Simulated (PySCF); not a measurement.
# How long does PBE0 take for C5H7NO2?

C5H7NO2 (SMILES NCc1ccc(O)o1) has 15 atoms, and is taken here as neutral and with spin multiplicity 1. An NMR calculation at the PBE0/pcSseg-1 level (171 basis functions) took 17 s in PySCF, on 1 thread of an Arm Neoverse V2.

Neighbour distances include: C–O 1.34 to 1.37 Å, C–N 1.46 Å, C–C 1.36 to 1.50 Å, O–H 0.97 Å. NMR calculations, run with PySCF 2.14.0 (with in-house routines). Settings: density fitting. Hardware for each run: 1 thread of an Arm Neoverse V2.
- KT3 (aug-cc-pVDZ, 247 functions): 30 s; mean C shielding 94.6 ppm, mean H shielding 28.37 ppm, HOMO–LUMO gap 3.69 eV
- PBE0 (pcSseg-1, 171 functions; also field gradients): 17 s; mean C shielding 74.1 ppm, mean H shielding 28.13 ppm, HOMO–LUMO gap 6.37 eV

No cost ratio is given, since the runs differ in settings.

Times are wall-clock times, each measured once on a shared host, where other jobs can slow it. The results hold for the settings shown, and need not be converged.
